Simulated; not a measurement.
# How long does CCSD(T) take for C5H9BO2?

C5H9BO2 (SMILES [BH2-]1[O+]=CC2COCC12) has 17 atoms, and is taken here as neutral and with spin multiplicity 1. A run at the CCSD(T)/def2-SVP level (157 basis functions) took 32 s, on 2 threads of an Intel Xeon 6975P-C (Granite Rapids). Every run below took under a minute.

Neighbour distances include: C–O 1.23 to 1.43 Å, B–O 1.66 Å, C–C 1.49 to 1.57 Å, B–C 1.63 Å. Single points, run with an electronic-structure code. Each run used 2 threads of an Intel Xeon 6975P-C (Granite Rapids).

| Method | Basis | Energy (hartree) | Correlation energy (hartree) | Wall time | Notes |
| --- | --- | --- | --- | --- | --- |
| MP2 | def2-TZVPP (374 functions) | −370.49422 | −1.39988 | 15 s | 8 frozen orbitals |
| CCSD(T) | def2-SVP (157 functions) | −369.91343 | −1.24004 | 32 s | 8 frozen orbitals |

No cost ratio is given, since the runs differ in settings.

Another geometry was used too. Neighbour distances include: C–O 1.23 to 1.42 Å, B–O 1.55 Å, C–C 1.48 to 1.55 Å, B–C 1.65 Å. Single point, computed with an electronic-structure code. Settings: def2-SVP (157 functions); no search from other starts. r²SCAN-D4 took 2.2 s on 2 threads of an Intel Xeon 6975P-C (Granite Rapids). Result: energy −370.72713 hartree, HOMO–LUMO gap 2.89 eV.

The CCSD(T)/def2-SVP run was launched with `dft run input.yaml --threads 2 --pin off --max-ram 5220MiB --events-out events.jsonl --progress --plain --runs-dir runs`.

Each time is the wall time of a single run on a host shared with other jobs, which makes it rough. The times of the program are those of a development build of December 2026. Unless noted, its times include a search for a lower state from other starts. Results belong to these settings; their convergence is not shown here.
